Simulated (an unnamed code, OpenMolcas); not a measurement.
# Timings for Br2: HF and PBE0

Br2 has 2 atoms, and is taken here as neutral and with spin multiplicity 3, which need not be its ground state. A geometry optimisation at the PBE0/def2-TZVP level (96 basis functions) finished in 40 s in the unnamed code, on 1 thread of an AMD EPYC 7R43 (Zen 3).

Neighbour distances at the start: Br–Br 2.23 Å. Geometry optimisation, computed with the unnamed code. Settings: def2-TZVP (96 functions); unrestricted. PBE0 took 40 s on 1 thread of an AMD EPYC 7R43 (Zen 3). Result: energy −5147.64807 hartree.

Another geometry was used too. Neighbour distances: Br–Br 2.28 Å. Single point, run with OpenMolcas 26.06. Settings: ANO-R3 (192 functions); unrestricted; sfX2C; RICD fitting. HF result: energy −5208.93900 hartree.

The PBE0/def2-TZVP run was launched with `dft run in.yaml --threads 1 --pin off --events-out ev --progress --plain --max-ram 2176MiB`.

Times are wall-clock times, each measured once on a host shared with other jobs, which makes it rough. The times of the unnamed code are those of a development build of December 2026. Unless noted, its times include a search for a lower state from other starts. Results belong to these settings; their convergence is not shown here.
